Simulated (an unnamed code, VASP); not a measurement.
# Timings for DyNi5: PBE and r²SCAN

The system is a crystal of composition DyNi5. A run at the r²SCAN+rVV10 level (6 atoms, 9×9×8 k mesh) finished in 31 min in VASP, with 4 MPI ranks on an Intel Xeon Platinum 8488C (Sapphire Rapids).

Starting cell: 6 atoms, space group P6/mmm, edges of 4.875, 4.875 and 3.945 Å, angles of 90°, 90° and 120°, 13.53 Å³ per atom. Relaxation of cell and atoms, run with the unnamed code. Settings: plane waves to 630 eV with PAW (another set); a 12×12×10 k mesh; no spin polarisation; PBE. Result: relaxed volume 13.54 Å³/atom, no gap.

Another cell: 6 atoms, space group P6/mmm, edges of 4.814, 4.814 and 3.898 Å, angles of 90°, 90° and 120°, 13.04 Å³ per atom. Single point with forces, stress and populations, computed with VASP 6.6.1. Settings: plane waves to 520 eV with PAW (Dy, Ni); a 9×9×8 k mesh; spin-polarised. r²SCAN+rVV10 took 31 min with 4 MPI ranks on an Intel Xeon Platinum 8488C (Sapphire Rapids). Result: no gap, pressure 0.5 GPa, net moment 6.83 μB.

The time of r²SCAN+rVV10 includes a first step with PBE, which took 11 min.

Each step of the r²SCAN+rVV10 run was launched with `mpirun -np 4 vasp_std > vasp.out`.

Times are wall-clock times, each measured once on a shared host, where other jobs can slow it. The unnamed code was a development build of December 2026. Some runs may not have reached the lowest state. The results hold for the settings shown, and need not be converged.
